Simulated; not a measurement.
# Cs2SrS2: results and run times by method

The system is a crystal of composition Cs2SrS2. A relaxation of cell and atoms at the r²SCAN+rVV10 level (10 atoms, 6×2×4 k mesh) needed 3.8 min, on 4 threads of an Arm Neoverse V1. Every run below took under five minutes.

Starting cell: 10 atoms, space group Cmc2_1, edges of 4.240, 11.800 and 7.979 Å, angles of 90°, 105.4° and 90°, 38.49 Å³ per atom. Relaxation of cell and atoms, computed with an electronic-structure code. Further output: fields on a grid. Settings: plane waves to 500 eV with PAW; a 6×2×4 k mesh; no spin polarisation. r²SCAN+rVV10 took 3.8 min on 4 threads of an Arm Neoverse V1. Result: relaxed volume 39.22 Å³/atom, gap 1.77 eV.

Starting cell: 10 atoms, edges of 4.536, 13.850 and 6.941 Å, angles of 90°, 109.1° and 90°, 41.21 Å³ per atom. Relaxation of cell and atoms, computed with an electronic-structure code. Settings: plane waves to 420 eV with PAW; a 6×2×4 k mesh; no spin polarisation. PBEsol took 4.1 min on 4 threads of an Arm Neoverse V1. Result: relaxed volume 38.49 Å³/atom, gap 1.46 eV.

The r²SCAN+rVV10 run was launched with `dft run input.yaml --threads 4 --pin off --max-ram 4608MiB --backend cpu --events-out ev --progress --plain --runs-dir out`.

Each time is the wall time of a single run on a shared host, where other jobs can slow it. The times of the program are those of a development build of December 2026. Gaps are read on the k mesh, which can miss the band edges. Results belong to these settings; their convergence is not shown here.
